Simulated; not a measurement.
# C6H5ClO at 3 levels of theory: results, times and hardware

C6H5ClO (SMILES O=CC1=CC(Cl)C=C1) has 13 atoms, and is taken here as neutral and with spin multiplicity 1. A run at the CCSD(T)/def2-SVP level (141 basis functions) needed 25 s, on 4 threads of an Arm Neoverse V2. Every run below took under a minute.

Neighbour distances: C–Cl 1.79 Å, C–O 1.21 Å, C–C 1.34 to 1.50 Å, C–H 1.09 to 1.12 Å. Single points, run with an electronic-structure code. Each run used 4 threads of an Arm Neoverse V2.

| Method | Basis | Energy (hartree) | Correlation energy (hartree) | Wall time | Notes |
| --- | --- | --- | --- | --- | --- |
| MP2 | def2-TZVPP (329 functions) | −765.91337 | −1.35666 | 9.0 s | 12 frozen orbitals |
| CCSD(T) | def2-SVP (141 functions) | −765.24022 | −1.18703 | 25 s | 12 frozen orbitals |

No ratio is drawn from the two times, since the runs differ in settings.

Another geometry was used too. Neighbour distances: C–Cl 1.79 Å, C–O 1.20 Å, C–C 1.34 to 1.50 Å, C–H 1.07 to 1.11 Å. Single point, computed with an electronic-structure code. Settings: def2-SVP (141 functions); no search from other starts. r²SCAN-D4 took 1.8 s on 4 threads of an Arm Neoverse V2. Result: energy −766.44319 hartree.

The CCSD(T)/def2-SVP run was launched with `dft run input.yaml --threads 4 --pin off --max-ram 7830MiB --events-out events.jsonl --progress --plain --runs-dir runs`.

Times are wall-clock times, each measured once on a shared host, where other jobs can slow it. The program was a development build of December 2026, and later builds may differ in speed. Unless noted, its times include a search for a lower state from other starts. Results belong to these settings; their convergence is not shown here.
